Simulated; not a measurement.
# C3H7ClO2Si: results and run times by method

C3H7ClO2Si (SMILES CC1CO[SiH](Cl)O1) has 14 atoms, and is taken here as neutral and with spin multiplicity 1. A run at the CCSD(T)/def2-SVP level (141 basis functions) took 21 s, on 4 threads of an Arm Neoverse V2. Every run below took under a minute.

Neighbour distances include: Si–Cl 2.05 Å, Si–O 1.66 Å, C–O 1.42 to 1.43 Å, C–C 1.52 to 1.54 Å. Single points, computed with an electronic-structure code. Each run used 4 threads of an Arm Neoverse V2.
- MP2 (def2-TZVPP, 337 functions; 15 frozen orbitals): 7.8 s; energy −1017.39213 hartree, correlation energy −1.27828 hartree
- CCSD(T) (def2-SVP, 141 functions; 15 frozen orbitals): 21 s; energy −1016.61970 hartree, correlation energy −1.09294 hartree

No ratio is drawn from the two times, since the runs differ in settings.

Another geometry was used too. Neighbour distances include: Si–Cl 1.99 Å, Si–O 1.63 to 1.64 Å, C–O 1.40 to 1.41 Å, C–C 1.52 to 1.55 Å. Single point, run with an electronic-structure code. Settings: def2-SVP (141 functions); no search from other starts. r²SCAN-D4 took 1.8 s on 4 threads of an Arm Neoverse V2. Result: energy −1018.15487 hartree.

The CCSD(T)/def2-SVP run was launched with `dft run input.yaml --threads 4 --pin off --max-ram 7830MiB --events-out events.jsonl --progress --plain --runs-dir runs`.

Each time is the wall time of a single run on a host shared with other jobs, which makes it rough. The program was a development build of December 2026, and later builds may differ in speed. Unless noted, its times include a search for a lower state from other starts. Results belong to these settings; their convergence is not shown here.
